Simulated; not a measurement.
# SnI4 at 3 levels of theory: results, times and hardware

The system is a periodic cell of composition SnI4. A run at the r²SCAN level (40 atoms, 2×2×2 k mesh) finished in 65 s, on 4 threads of an Intel Xeon 6975P-C (Granite Rapids). Every run below took under five minutes.

Cell: 40 atoms, space group Pa-3, edges of 12.260 Å, angles of 90°, 46.07 Å³ per atom. Single points with populations and field gradients, computed with an electronic-structure code. Settings: a 2×2×2 k mesh; no spin polarisation.
- LDA (plane waves to 420 eV with PAW (an earlier set)): 32 s on 8 threads of an Intel Xeon Platinum 8375C (Ice Lake); gap 1.67 eV
- PBE (plane waves to 420 eV with PAW (an earlier set)): 31 s on 8 threads of an Intel Xeon Platinum 8375C (Ice Lake); gap 1.82 eV
- r²SCAN (plane waves to 500 eV with PAW; also fields on a grid): 65 s on 4 threads of an Intel Xeon 6975P-C (Granite Rapids); gap 2.13 eV

No ratio to PBE is drawn for r²SCAN, since the runs differ in hardware and settings.

The r²SCAN run was launched with `dft run input.yaml --threads 4 --pin off --max-ram 16384MiB --backend cpu --events-out ev --progress --plain --runs-dir out`.

Each time is the wall time of a single run on a shared host, where other jobs can slow it. The program was a development build of December 2026, and later builds may differ in speed. Gaps are read on the k mesh, which can miss the band edges. The results hold for the settings shown, and need not be converged.
